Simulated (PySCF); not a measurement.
# The cost of calculations on C5H7FO2

C5H7FO2 (SMILES CC=C(OC)C(=O)F) has 15 atoms, and is taken here as neutral and with spin multiplicity 1. An NMR calculation at the PBE0/pcSseg-1 level (171 basis functions) took 26 s in PySCF, on 1 thread of an Arm Neoverse V1. Every run below took under a minute.

Neighbour distances: C–F 1.36 Å, C–O 1.19 to 1.41 Å, C–C 1.35 to 1.49 Å, C–H 1.08 to 1.09 Å. NMR calculations, computed with PySCF 2.14.0 (with in-house routines). Settings: density fitting.

| Method | Basis | Mean C shielding (ppm) | Mean H shielding (ppm) | HOMO–LUMO gap (eV) | Wall time | Hardware | Notes |
| --- | --- | --- | --- | --- | --- | --- | --- |
| PW91 | pcSseg-1 (171 functions) | 79.9 | 28.26 | 3.45 | 54 s | 1 thread, Arm Neoverse N1 | also field gradients and a triplet excitation |
| PBE0 | pcSseg-1 (171 functions) | 84.8 | 28.33 | 5.55 | 26 s | 1 thread, Arm Neoverse V1 | also field gradients |
| mPW1PW91 | MINI (47 functions) | 144.7 | 27.34 | 5.53 | 7.8 s | 1 thread, Arm Neoverse N1 | continuum solvent, benzene |

No ratio to PW91/pcSseg-1 is drawn for PBE0/pcSseg-1 or mPW1PW91/MINI, since the runs differ in hardware or settings.

Each time is the wall time of a single run on a shared host, where other jobs can slow it. The results hold for the settings shown, and need not be converged.
